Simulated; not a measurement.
What LDA and CCSD(T) cost for C5H10O3

C5H10O3 (SMILES COCCOC(C)=O) has 18 atoms, and is taken here as neutral and with spin multiplicity 1. A run at the CCSD(T)/def2-TZVPP level (388 basis functions) took 30 s, on one NVIDIA H100 GPU and 2 threads of an AMD EPYC 7R13 (Zen 3). Every run below took under a minute.

Neighbour distances: C–O 1.20 to 1.43 Å, C–C 1.50 to 1.52 Å, C–H 1.09 to 1.10 Å. Single points, computed with an electronic-structure code. Each one ran with one NVIDIA H100 GPU and 2 threads of an AMD EPYC 7R13 (Zen 3).

Method     Basis                       Energy (hartree)  Correlation energy (hartree)  HOMO–LUMO gap (eV)  Dipole (D)  Wall time  Notes
LDA        def2-TZVPP (388 functions)  −418.95110        –                             4.92                –           2.6 s
BLYP-D4    def2-TZVPP (388 functions)  −422.28149        –                             5.08                –           3.3 s
B97M-V     def2-TZVPP (388 functions)  −422.32664        –                             5.91                –           4.4 s
r²SCAN-D4  def2-TZVPP (388 functions)  −422.16395        –                             5.64                1.20        4.5 s      also forces
HSE06-D4   def2-TZVPP (388 functions)  −421.89914        –                             6.95                –           4.2 s
LC-ωPBE    def2-TZVPP (388 functions)  −422.13494        –                             12.96               –           4.3 s
PBE0-D4    def2-TZVPP (388 functions)  −421.92174        –                             7.75                –           2.4 s
B2PLYP     def2-TZVPP (388 functions)  −422.06243        –                             –                   –           6.0 s      8 frozen orbitals
MP2        def2-QZVPP (756 functions)  −421.59279        −1.65247                      –                   –           7.0 s      8 frozen orbitals
RPA@PBE    def2-TZVPP (388 functions)  −422.28980        −2.46208                      –                   –           3.9 s      8 frozen orbitals
CCSD(T)    def2-TZVPP (388 functions)  −421.57553        −1.65462                      –                   –           30 s       8 frozen orbitals

No ratio to LDA/def2-TZVPP is drawn for the higher levels, because of different settings or a GPU on a shared host.

The CCSD(T)/def2-TZVPP run was launched with:
    dft run in.yaml --threads 2 --pin off --events-out ev --progress --plain --max-ram 22528MiB --backend cuda --devices 0, --max-vram 18GiB

Each time is the wall time of a single run on a host shared with other jobs, which makes it rough. Other jobs may have used the GPU too. The times of the program are those of a development build of December 2026. Unless noted, its times include a search for a lower state from other starts. Results belong to these settings; their convergence is not shown here.
